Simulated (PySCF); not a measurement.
# C3H4N3: results and run times by method

C3H4N3 (SMILES c1nc[nH+]cn1) has 10 atoms, and is taken here with a charge of +1 and with spin multiplicity 1. A run at the PBE0-D3(BJ)/def2-TZVP level (210 basis functions) took 9.1 s in PySCF, on 1 thread of an Intel Xeon at 2.8 GHz. Every run below took under a minute.

Neighbour distances: C–N 1.31 to 1.35 Å, N–H 1.02 Å, C–H 1.10 Å. Single points, computed with PySCF 2.14.0 (with in-house routines). Settings: def2-TZVP (210 functions); density fitting. Each one ran with 1 thread of an Intel Xeon at 2.8 GHz.
- BP86-D3(BJ): 21 s; energy −280.81884 hartree, HOMO–LUMO gap 2.97 eV
- OPBE: 20 s; energy −280.68401 hartree, HOMO–LUMO gap 3.01 eV
- LC-ωPBE: 21 s; energy −280.60204 hartree, HOMO–LUMO gap 10.58 eV
- PBE0-D3(BJ): 9.1 s; energy −280.48783 hartree, HOMO–LUMO gap 5.54 eV
- ωB97X-D3(BJ): 9.4 s; energy −280.89950 hartree, HOMO–LUMO gap 10.27 eV

On like hardware and at like settings, PBE0-D3(BJ) took about 0.44 times as long as BP86-D3(BJ). A ratio under one can come from fewer iterations or a quieter host.

Times are wall-clock times, each measured once on a shared host, where other jobs can slow it. The results hold for the settings shown, and need not be converged.
